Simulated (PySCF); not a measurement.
What ωB97X and B3LYP cost for C3H4NO

C3H4NO (SMILES c1c[oH+]cn1) has 9 atoms, and is taken here with a charge of +1 and with spin multiplicity 1. A run at the B3LYP/def2-SV(P) level (78 basis functions) took 1.6 s in PySCF, on 1 thread of an Arm Neoverse V1.

Neighbour distances include: C–O 1.41 to 1.47 Å, C–N 1.25 to 1.39 Å, C–C 1.34 Å, O–H 0.98 Å. Single points, run with PySCF 2.14.0 (with in-house routines). Settings: density fitting. Each one ran with 1 thread of an Arm Neoverse V1.

Method        Basis                      Energy (hartree)  HOMO–LUMO gap (eV)  Wall time  Notes
B3LYP         def2-SV(P) (78 functions)  −246.13031        6.45                1.6 s
ωB97X-D3(BJ)  def2-TZVP (179 functions)  −246.58843        11.46               5.3 s      continuum solvent, diethylether

No ratio is drawn from the two times, since the runs differ in settings.

Times are wall-clock times, each measured once on a shared host, where other jobs can slow it. The results hold for the settings shown, and need not be converged.
